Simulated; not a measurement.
# The cost of calculations on C7H9N

C7H9N has 17 atoms, and is taken here with a charge of +1 and with spin multiplicity 2. A run at the CCSD(T)/def2-TZVPP level (374 basis functions) needed 2.4 min, on one NVIDIA H100 GPU and 2 threads of an AMD EPYC 7R13 (Zen 3).

Neighbour distances: C–N 1.15 Å, C–C 1.34 to 1.52 Å, C–H 1.09 to 1.10 Å. Single points, computed with an electronic-structure code. Settings: unrestricted. Each run used one NVIDIA H100 GPU and 2 threads of an AMD EPYC 7R13 (Zen 3).

| Method | Basis | Energy (hartree) | Correlation energy (hartree) | Wall time | Notes |
| --- | --- | --- | --- | --- | --- |
| PBE-D4 | def2-TZVPP (374 functions) | −326.25594 | – | 11 s |  |
| r²SCAN-D4 | def2-TZVPP (374 functions) | −326.48000 | – | 11 s |  |
| B3LYP-D4 | def2-TZVPP (374 functions) | −326.69753 | – | 23 s |  |
| PBE0-D4 | def2-TZVPP (374 functions) | −326.28424 | – | 7.5 s |  |
| ωB97M-V | def2-TZVPP (374 functions) | −326.52586 | – | 7.5 s |  |
| B2PLYP | def2-TZVPP (374 functions) | −326.37454 | – | 7.0 s | 8 frozen orbitals |
| MP2 | def2-QZVPP (726 functions) | −325.91397 | −1.33448 | 9.0 s | 8 frozen orbitals |
| CCSD(T) | def2-TZVPP (374 functions) | −325.95102 | −1.38524 | 2.4 min | 8 frozen orbitals |

No ratio to PBE-D4/def2-TZVPP is drawn for the higher levels, because of different settings or searches for a lower state. ⟨S²⟩ of the unrestricted determinant reaches 0.92, against 0.75 for a pure spin state.

The CCSD(T)/def2-TZVPP run was launched with `dft run in.yaml --threads 2 --pin off --events-out ev --progress --plain --max-ram 20480MiB --backend cuda --devices 0, --max-vram 18GiB`.

Times are wall-clock times, each measured once on a host shared with other jobs, which makes it rough. Other jobs may have used the GPU too. The program was a development build of December 2026, and later builds may differ in speed. Unless noted, its times include a search for a lower state from other starts. Results belong to these settings; their convergence is not shown here.
